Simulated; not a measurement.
# Timings for KSn2Br5: PBE and r²SCAN

The system is a crystal of composition KSn2Br5. A run at the r²SCAN level (16 atoms, 5×5×5 k mesh) finished in 97 s, on 1 thread of an Intel Xeon Platinum 8488C (Sapphire Rapids).

Cell: 16 atoms, space group I4/mcm, edges of 9.474 Å, angles of 127.3°, 127.3° and 77.8°, 32.60 Å³ per atom. Single points with forces, stress, populations and field gradients, run with an electronic-structure code. Settings: a 5×5×5 k mesh; no spin polarisation. Each one ran with 1 thread of an Intel Xeon Platinum 8488C (Sapphire Rapids).

| Method | Basis | Gap (eV) | Pressure (GPa) | Largest force (eV/Å) | Wall time |
| --- | --- | --- | --- | --- | --- |
| PBE | PAW, 420 eV | 2.34 | 0.8 | 0.191 | 50 s |
| r²SCAN | PAW, 500 eV | 2.64 | −0.1 | 0.024 | 97 s |

No ratio is drawn from the two times, since the runs differ in settings.

The r²SCAN run was launched with `dft run input.yaml --threads 1 --pin off --max-ram 2560MiB --backend cpu --events-out ev --progress --plain --runs-dir out`.

Times are wall-clock times, each measured once on a shared host, where other jobs can slow it. The times of the program are those of a development build of December 2026. Gaps are read on the k mesh, which can miss the band edges. Results belong to these settings; their convergence is not shown here.
